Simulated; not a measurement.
# Timings for AuPBrF3: LDA, CCSD(T) and more

AuPBrF3 (SMILES F[P+](F)(F)[Au-][Br]) has 6 atoms, and is taken here as neutral and with spin multiplicity 1. A run at the CCSD(T)/def2-TZVPP level (239 basis functions) took 11 min, on 4 threads of an Arm Neoverse V1.

Neighbour distances: Au–Br 2.37 Å, Au–P 2.18 Å, P–F 1.54 Å. Single points, computed with an electronic-structure code. Settings: core potential. Each run used 4 threads of an Arm Neoverse V1.

| Method | Basis | Energy (hartree) | Correlation energy (hartree) | HOMO–LUMO gap (eV) | Dipole (D) | Wall time | Notes |
| --- | --- | --- | --- | --- | --- | --- | --- |
| LDA | def2-TZVPP (239 functions) | −3344.26190 | – | 4.12 | – | 1.6 s |  |
| BLYP-D4 | def2-TZVPP (239 functions) | −3351.13297 | – | 4.12 | – | 2.7 s |  |
| B97M-V | def2-TZVPP (239 functions) | −3350.45526 | – | 4.57 | – | 13 s |  |
| r²SCAN-D4 | def2-TZVPP (239 functions) | −3351.04103 | – | 4.62 | 4.30 | 7.5 s | also forces |
| HSE06-D4 | def2-TZVPP (239 functions) | −3350.41052 | – | 5.29 | – | 5.5 s |  |
| PBE0-D4 | def2-TZVPP (239 functions) | −3350.42474 | – | 6.04 | – | 5.5 s |  |
| r²SCAN0-D4 | def2-TZVPP (239 functions) | −3350.93043 | – | 6.34 | – | 9.0 s |  |
| PBE-QIDH | def2-TZVPP (239 functions) | −3349.87512 | – | – | – | 9.0 s | 17 frozen orbitals |
| MP2 | def2-QZVPP (418 functions) | −3348.98345 | −2.29511 | – | – | 25 s | 17 frozen orbitals |
| RPA@PBE | def2-TZVPP (239 functions) | −3349.05305 | −2.54372 | – | – | 7.5 s | 17 frozen orbitals |
| CCSD(T) | def2-TZVPP (239 functions) | −3348.43339 | −1.82248 | – | – | 11 min | 17 frozen orbitals |

With matching settings and hardware, PBE-QIDH/def2-TZVPP took about 5.8 times as long as LDA/def2-TZVPP, RPA@PBE/def2-TZVPP about 4.8 times and CCSD(T)/def2-TZVPP about 420 times. No ratio to LDA/def2-TZVPP is drawn for r²SCAN-D4/def2-TZVPP or MP2/def2-QZVPP, since the runs differ in settings.

The CCSD(T)/def2-TZVPP run was launched with `dft run in.yaml --threads 4 --pin off --events-out ev --progress --plain --max-ram 11315MiB`.

Times are wall-clock times, each measured once on a shared host, where other jobs can slow it. The program was a development build of December 2026, and later builds may differ in speed. Unless noted, its times include a search for a lower state from other starts. The results hold for the settings shown, and need not be converged.
